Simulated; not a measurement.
# How long does r²SCAN take for MgNiO2?

The system is a crystal of composition MgNiO2. A relaxation of cell and atoms at the r²SCAN level (4 atoms, 12×12×12 k mesh) needed 5.0 min, on 1 thread of an Arm Neoverse V1. Every run below took under ten minutes.

Starting cell: 4 atoms, space group R-3m, edges of 5.115 Å, angles of 34.2°, 9.45 Å³ per atom. Relaxations of cell and atoms, computed with an electronic-structure code. Further output: populations. Settings: a 12×12×12 k mesh; spin-polarised.

| Method | Basis | Relaxed volume (Å³/atom) | Gap (eV) | Net moment (μB) | Wall time | Hardware |
| --- | --- | --- | --- | --- | --- | --- |
| PBE | PAW, 420 eV | 9.46 | 1.22 | 2.00 | 50 s | 1 thread, Intel Xeon 6975P-C (Granite Rapids) |
| r²SCAN | PAW, 500 eV | 9.16 | 2.69 | 2.00 | 5.0 min | 1 thread, Arm Neoverse V1 |

No ratio is drawn from the two times, since the runs differ in hardware and settings.

The r²SCAN run was launched with `dft run input.yaml --threads 1 --pin off --max-ram 2560MiB --backend cpu --events-out ev --progress --plain --runs-dir out`.

Times are wall-clock times, each measured once on a host shared with other jobs, which makes it rough. The program was a development build of December 2026, and later builds may differ in speed. With spin, its times can include a search for a lower state. Gaps are read on the k mesh, which can miss the band edges. Some runs may not have reached the lowest state. Results belong to these settings; their convergence is not shown here.
